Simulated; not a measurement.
NiCu2 at 3 levels of theory: results, times and hardware

NiCu2 has 3 atoms, and is taken here with a charge of +1 and with spin multiplicity 2. A run at the PBE0-D4/def2-TZVP level (135 basis functions) took 8.0 s, on 4 threads of an Arm Neoverse V1, building on an earlier run. Every run below took under a minute.

Neighbour distances: Cu–Cu 2.41 Å, Ni–Cu 2.30 Å. Single points, computed with an electronic-structure code. Settings: def2-TZVP (135 functions); unrestricted; no search from other starts; started from an earlier run. Hardware for each run: 4 threads of an Arm Neoverse V1.

Method     Energy (hartree)  Wall time
PBE-D4     −4788.44155       7.5 s
r²SCAN-D4  −4789.10838       19 s
PBE0-D4    −4788.42691       8.0 s

No ratio to PBE-D4 is drawn for r²SCAN-D4 or PBE0-D4, because of a start from an earlier run.

The PBE0-D4 run was launched with:
    dft run in.yaml --threads 4 --pin off --events-out ev --progress --plain --max-ram 3916MiB

Each time is the wall time of a single run on a host shared with other jobs, which makes it rough. The program was a development build of December 2026, and later builds may differ in speed. The results hold for the settings shown, and need not be converged.
